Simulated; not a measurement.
Timings for In32SiO47: PBEsol and HSE06

The system is a supercell of composition In32SiO47 with a charge of −2 per cell. A run at the HSE06 level (80 atoms, 1×1×1 shifted k mesh) finished in 40 s, on one NVIDIA GB300 GPU and 8 threads of an Arm Neoverse V2.

Cell: 80 atoms, edges of 10.161 Å, angles of 90°, 13.12 Å³ per atom. Single point with forces, populations and analysis of states, run with an electronic-structure code. Settings: plane waves to 420 eV with PAW; a 1×1×1 shifted k mesh; no spin polarisation; symmetry off. HSE06 took 40 s on one NVIDIA GB300 GPU and 8 threads of an Arm Neoverse V2. Result: gap 1.46 eV, largest force 0.163 eV/Å.

At one k point in this cell, the results of HSE06 may be off.

Starting cell: 80 atoms, edges of 10.161 Å, angles of 90°, 13.12 Å³ per atom. Its atoms' positions may differ from those above. Relaxation of the atoms, computed with an electronic-structure code. Further output: populations. Settings: plane waves to 420 eV with PAW; a 1×1×1 shifted k mesh; no spin polarisation; symmetry off. PBEsol took 19 s on one NVIDIA GB300 GPU and 8 threads of an Arm Neoverse V2. Result: gap 1.23 eV.

The HSE06 run was launched with:
    dft run in.yaml --threads 8 --pin off --max-ram 118750MiB --runs-dir r --events-out ev --progress --plain --backend cuda --devices 0,

Each time is the wall time of a single run on a shared host, where other jobs can slow it. Other jobs may have used the GPU too. The times of the program are those of a development build of December 2026. Gaps lie between the cell's highest filled and lowest empty level on the k mesh. The results hold for the settings shown, and need not be converged.
